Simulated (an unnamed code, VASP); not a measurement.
# CaGaGeH: results and run times by method

The system is a crystal of composition CaGaGeH. A run at the G₀W₀@PBE level (4 atoms, 6×6×4 k mesh) took 15 min in the unnamed code, on 2 threads of an Arm Neoverse N1.

Cell: 4 atoms, space group P3m1, edges of 4.113, 4.113 and 4.763 Å, angles of 90°, 90° and 120°, 17.44 Å³ per atom. Single points, run with the unnamed code. Settings: no spin polarisation.

| Method | Basis | k mesh | Gap (eV) | Pressure (GPa) | Largest force (eV/Å) | Wall time | Hardware | Notes |
| --- | --- | --- | --- | --- | --- | --- | --- | --- |
| PBE | PAW, 420 eV | 12×12×6 | 0.43 | 1.8 | 0.191 | 22 s | 2 threads, Arm Neoverse N1 | also forces, stress and bands on a path |
| r²SCAN | PAW, 500 eV | 6×6×4 | 0.71 | 0.0 | 0.007 | 6.5 s | 4 threads, Arm Neoverse N1 | also forces, stress and fields on a grid |
| HSE06 | PAW, 420 eV | 6×6×4 | 0.94 | 0.8 | 0.086 | 3.8 min | 2 threads, Arm Neoverse N1 | also forces, stress and bands on a path |
| PBE0 | PAW, 420 eV | 6×6×4 | 1.55 | 0.7 | 0.078 | 3.8 min | 2 threads, Arm Neoverse N1 | also forces, stress, bands on a path and fields on a grid |
| G₀W₀@PBE | PAW, 420 eV | 6×6×4 | 0.98 | – | – | 15 min | 2 threads, Arm Neoverse N1 | 208 empty bands; screening to 120 eV; contour deformation |

No ratio to PBE is drawn for the higher levels, since the runs differ in hardware or settings. The 0.98 eV of G₀W₀@PBE is a quasiparticle gap; its starting point has 0.42 eV.

The cell is the same as above. Single points with forces and stress, computed with VASP 6.6.1. Settings: no spin polarisation.

| Method | Basis | k mesh | Gap (eV) | Pressure (GPa) | Largest force (eV/Å) | Notes |
| --- | --- | --- | --- | --- | --- | --- |
| PBE | PAW (Ca_sv, Ga_d, Ge_d, H), 500 eV | 6×6×4 | 0.42 | 1.7 | 0.192 | also fields on a grid |
| r²SCAN | PAW (Ca_sv, Ga_d, Ge_d, H), 550 eV | 6×6×6 | 0.71 | 0.2 | 0.008 |  |
| HSE06 | PAW (Ca_sv, Ga_d, Ge_d, H), 410 eV | 6×6×2 | 0.92 | 0.6 | 0.163 | also fields on a grid |

Starting cell: 4 atoms, space group P3m1, edges of 4.155, 4.155 and 4.779 Å, angles of 90°, 90° and 120°, 17.86 Å³ per atom. Relaxations of cell and atoms, run with the unnamed code. Settings: a 6×6×6 k mesh; no spin polarisation. Each run used 2 threads of an Arm Neoverse N1.

| Method | Basis | Relaxed volume (Å³/atom) | Gap (eV) | Wall time |
| --- | --- | --- | --- | --- |
| PBEsol | PAW, 420 eV | 16.93 | 0.27 | 33 s |
| r²SCAN | PAW, 500 eV | 17.44 | 0.71 | 66 s |

No cost ratio is given, since the runs differ in settings.

The G₀W₀@PBE run was launched with `dft run input.yaml --threads 2 --pin off --max-ram 2211MiB --backend cpu --events-out ev --progress --plain --runs-dir out`.

Each time is the wall time of a single run on a shared host, where other jobs can slow it. The unnamed code was a development build of December 2026, and later builds may differ in speed. Gaps are read on the k mesh, which can miss the band edges. Results belong to these settings; their convergence is not shown here.
